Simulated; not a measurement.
# How long does CCSDT(Q) take for CTi?

CTi has 2 atoms, and is taken here with a charge of +1 and with spin multiplicity 8, which need not be its ground state. A run at the CCSDT(Q)/def2-SVP level (45 basis functions) finished in 38 s, on 1 thread of an Arm Neoverse V1. Every run below took under a minute.

Neighbour distances: Ti–C 2.00 Å. Single points, computed with an electronic-structure code. Settings: unrestricted.

| Method | Basis | Energy (hartree) | Correlation energy (hartree) | Wall time | Hardware | Notes |
| --- | --- | --- | --- | --- | --- | --- |
| PBE | def2-SVP (45 functions) | −886.35175 | – | 16 s | 1 thread, Arm Neoverse V1 |  |
| r²SCAN | def2-SVP (45 functions) | −886.61626 | – | 36 s | 1 thread, Arm Neoverse V1 | also forces |
| HF | def2-SVP (45 functions) | −885.58573 | – | 2.0 s | 1 thread, Arm Neoverse V1 |  |
| B3LYP | def2-SVP (45 functions) | −886.64001 | – | 7.5 s | 1 thread, Arm Neoverse V1 |  |
| HSE06 | def2-SVP (45 functions) | −886.39081 | – | 9.5 s | 1 thread, Arm Neoverse V1 |  |
| PBE0 | def2-SVP (45 functions) | −886.40113 | – | 8.0 s | 1 thread, Arm Neoverse V1 | also forces |
| B2PLYP | def2-SVP (45 functions) | −886.34325 | – | 13 s | 1 thread, Arm Neoverse V1 | 10 frozen orbitals |
| MP2 | 6-31G* (51 functions) | −885.69386 | −0.03628 | 10 s | 1 thread, Arm Neoverse V1 | 10 frozen orbitals; also forces |
| RPA@PBE | def2-SVP (45 functions) | −885.70720 | −0.14010 | 17 s | 1 thread, Arm Neoverse V1 | 10 frozen orbitals |
| CCSD(T) | def2-TZVPP (95 functions) | −885.80584 | −0.06693 | 33 s | 1 × NVIDIA H100 + 2 threads, AMD EPYC 7R13 (Zen 3) | 10 frozen orbitals |
| CCSDT(Q) | def2-SVP (45 functions) | −885.63464 | −0.04891 | 38 s | 1 thread, Arm Neoverse V1 | 10 frozen orbitals |

No ratio to PBE/def2-SVP is drawn for the higher levels, because of different hardware or settings or searches for a lower state. A busy host probably lengthened the run of CCSD(T)/def2-TZVPP.

The CCSDT(Q)/def2-SVP run was launched with `dft run in.yaml --threads 1 --pin off --events-out ev --progress --plain --max-ram 2393MiB`.

Times are wall-clock times, each measured once on a shared host, where other jobs can slow it. Other jobs may have used the GPU too. The times of the program are those of a development build of December 2026. Unless noted, its times include a search for a lower state from other starts. The results hold for the settings shown, and need not be converged.
